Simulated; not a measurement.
# What PBE and PBE0 cost for In6N6H18

In6N6H18 has 30 atoms, and is taken here with a charge of −1 and with spin multiplicity 2. A run at the PBE0-D4/def2-TZVP level (594 basis functions) needed 8.5 s, on one NVIDIA H100 GPU and 2 threads of an AMD EPYC 7R13 (Zen 3).

Neighbour distances: In–N 2.13 to 2.24 Å, In–H 1.74 to 1.78 Å, N–H 1.03 to 1.04 Å. Single points, run with an electronic-structure code. Settings: def2-TZVP (594 functions); unrestricted; no search from other starts; density fitting; core potential. Each run used one NVIDIA H100 GPU and 2 threads of an AMD EPYC 7R13 (Zen 3).
- PBE-D4 (started from an earlier run): 9.6 s; energy −1480.11549 hartree
- PBE0-D4: 8.5 s; energy −1480.12322 hartree

No ratio is drawn from the two times, since the runs differ in settings. The highest filled level lies above zero in at least one run, where the extra charge is then held only by the finite basis.

The PBE0-D4 run was launched with `dft run in.yaml --threads 2 --pin off --events-out ev --progress --plain --max-ram 20480MiB --backend cuda --devices 0, --max-vram 18GiB`.

Times are wall-clock times, each measured once on a shared host, where other jobs can slow it. Other jobs may have used the GPU too. The times of the program are those of a development build of December 2026. The results hold for the settings shown, and need not be converged.
